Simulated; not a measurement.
# How long does G₀W₀@PBE take for Mg2SeS?

The system is a crystal of composition Mg2SeS. A run at the G₀W₀@PBE level (4 atoms, 4×4×2 k mesh) finished in 5.5 min, on 2 threads of an Arm Neoverse V1.

Cell: 4 atoms, space group P4/mmm, edges of 3.780, 3.780 and 5.338 Å, angles of 90°, 19.07 Å³ per atom. Single points, computed with an electronic-structure code. Settings: no spin polarisation.

| Method | Basis | k mesh | Gap (eV) | Pressure (GPa) | Wall time | Hardware | Notes |
| --- | --- | --- | --- | --- | --- | --- | --- |
| PBE | PAW, 420 eV | 8×8×6 | 2.17 | 1.2 | 3.7 s | 2 threads, Arm Neoverse V1 | also forces, stress and bands on a path |
| r²SCAN | PAW, 500 eV | 6×6×4 | 2.84 | 0.0 | 4.5 s | 2 threads, Arm Neoverse V1 | also forces and stress |
| HSE06 | PAW, 420 eV | 4×4×2 | 3.08 | −0.2 | 13 s | 4 threads, Arm Neoverse N1 | also forces, stress and fields on a grid |
| HSE06 | PAW, 420 eV | 6×6×4 | 3.08 | −0.3 | 1.9 min | 2 threads, Arm Neoverse V1 | also forces, stress and bands on a path |
| PBE0 | PAW, 420 eV | 6×6×4 | 3.78 | −0.3 | 1.9 min | 2 threads, Arm Neoverse V1 | also forces, stress and bands on a path |
| G₀W₀@HSE06 | PAW, 420 eV | 4×4×2 | 3.82 | – | 3.3 min | 2 threads, Arm Neoverse V1 | 286 empty bands; screening to 140 eV; contour deformation |
| G₀W₀@LDA | PAW, 420 eV | 4×4×2 | 3.29 | – | 77 s | 2 threads, Arm Neoverse V1 | 286 empty bands; screening to 140 eV; contour deformation |
| G₀W₀@PBE | PAW, 420 eV | 4×4×2 | 3.47 | – | 5.5 min | 2 threads, Arm Neoverse V1 | 527 empty bands; screening to 210 eV; contour deformation |

No ratio to PBE is drawn for the higher levels, since the runs differ in hardware or settings. The 3.82 eV of G₀W₀@HSE06 is a quasiparticle gap; its starting point has 3.08 eV.

Starting cell: 4 atoms, space group P4/mmm, edges of 3.802, 3.802 and 5.370 Å, angles of 90°, 19.41 Å³ per atom. Relaxation of cell and atoms, computed with an electronic-structure code. Further output: fields on a grid. Settings: plane waves to 500 eV with PAW; a 6×6×4 k mesh; no spin polarisation. r²SCAN took 18 s on 2 threads of an Arm Neoverse V1. Result: relaxed volume 19.07 Å³/atom, gap 2.84 eV.

The G₀W₀@PBE run was launched with `dft run input.yaml --threads 2 --pin off --max-ram 3686MiB --backend cpu --events-out ev --progress --plain --runs-dir out`.

Times are wall-clock times, each measured once on a host shared with other jobs, which makes it rough. The times of the program are those of a development build of December 2026. Gaps are read on the k mesh, which can miss the band edges. Results belong to these settings; their convergence is not shown here.
